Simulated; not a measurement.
# SiN2S at 2 levels of theory: results, times and hardware

SiN2S (SMILES [S-][N+]1=[Si]=N1) has 4 atoms, and is taken here as neutral and with spin multiplicity 1. A run at the r²SCAN-D4/def2-SVP level (64 basis functions) took 0.85 s, on 1 thread of an Intel Xeon 6975P-C (Granite Rapids). Every run below took under ten seconds.

Neighbour distances: N–S 1.58 Å, Si–N 1.76 to 1.82 Å, N–N 1.30 Å. Single points, computed with an electronic-structure code. Hardware for each run: 1 thread of an Intel Xeon 6975P-C (Granite Rapids).

| Method | Basis | Energy (hartree) | HOMO–LUMO gap (eV) | Wall time | Notes |
| --- | --- | --- | --- | --- | --- |
| r²SCAN-D4 | def2-SVP (64 functions) | −796.67645 | 1.79 | 0.85 s | no search from other starts |
| HF | STO-3G (28 functions) | −786.13557 | – | 0.12 s |  |

No cost ratio is given, since the runs differ in settings.

The r²SCAN-D4/def2-SVP run was launched with `dft run input.yaml --threads 1 --pin off --max-ram 2610MiB --events-out events.jsonl --progress --plain --runs-dir runs`.

Each time is the wall time of a single run on a shared host, where other jobs can slow it. The program was a development build of December 2026, and later builds may differ in speed. Unless noted, its times include a search for a lower state from other starts. Results belong to these settings; their convergence is not shown here.
